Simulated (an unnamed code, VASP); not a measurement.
The cost of calculations on BAsTe4

The system is a crystal of composition BAsTe4. A relaxation of cell and atoms at the r²SCAN+rVV10 level (6 atoms, 4×4×4 k mesh) took 70 min in VASP, with 1 MPI rank on an Intel Xeon.

Starting cell: 6 atoms, space group Cmmm, edges of 5.867, 5.867 and 5.074 Å, angles of 90°, 90° and 96.3°, 28.94 Å³ per atom. Relaxation of cell and atoms, run with VASP 6.6.1. Settings: plane waves to 550 eV with PAW (As, B, Te); a 4×4×4 k mesh; no spin polarisation. r²SCAN+rVV10 took 70 min with 1 MPI rank on an Intel Xeon. Result: relaxed volume 30.21 Å³/atom, no gap.

The time of r²SCAN+rVV10 includes a first relaxation with PBE, which took 13 min.

Starting cell: 12 atoms, space group P1, edges of 5.805, 5.810 and 10.081 Å, angles of 90.1°, 90.8° and 95.4°, 28.21 Å³ per atom. Relaxation of cell and atoms, run with the unnamed code. Settings: plane waves to 420 eV with PAW; a 4×4×2 k mesh; no spin polarisation; PBEsol. Result: relaxed volume 28.63 Å³/atom, no gap.

Each step of the r²SCAN+rVV10 run was launched with:
    mpirun -np 1 vasp_std > vasp.out

Each time is the wall time of a single run on a shared host, where other jobs can slow it. The unnamed code was a development build of December 2026. The results hold for the settings shown, and need not be converged.
